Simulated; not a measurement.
The cost of calculations on Si2H4Cl

Si2H4Cl has 7 atoms, and is taken here with a charge of +1 and with spin multiplicity 1. A run at the CCSD(T)/def2-TZVPP level (182 basis functions) finished in 41 s, on 2 threads of an Arm Neoverse N1. Every run below took under a minute.

Neighbour distances: Si–Cl 2.00 Å, Si–H 1.47 to 1.59 Å. No bond of normal length joins SiH4 and SiCl, which come within 1.82 Å. Single points, run with an electronic-structure code. Settings: def2-TZVPP (182 functions). Hardware for each run: 2 threads of an Arm Neoverse N1.

Method     Energy (hartree)  Correlation energy (hartree)  HOMO–LUMO gap (eV)  Wall time  Notes
PBE-D4     −1040.83885       –                             –                   2.9 s
r²SCAN-D4  −1041.23586       –                             –                   6.5 s
B3LYP-D4   −1041.39829       –                             –                   3.9 s
PBE0-D4    −1040.92787       –                             5.26                4.3 s
ωB97M-V    −1041.25434       –                             –                   14 s
CCSD(T)    −1039.93925       −0.48381                      –                   41 s       15 frozen orbitals

At the same numerical settings on the same kind of machine, r²SCAN-D4 took about 2.3 times as long as PBE-D4, ωB97M-V about 4.7 times and CCSD(T) about 14 times.

The CCSD(T) run was launched with:
    dft run in.yaml --threads 2 --pin off --events-out ev --progress --plain --max-ram 4352MiB

Times are wall-clock times, each measured once on a host shared with other jobs, which makes it rough. The program was a development build of December 2026, and later builds may differ in speed. Unless noted, its times include a search for a lower state from other starts. Results belong to these settings; their convergence is not shown here.
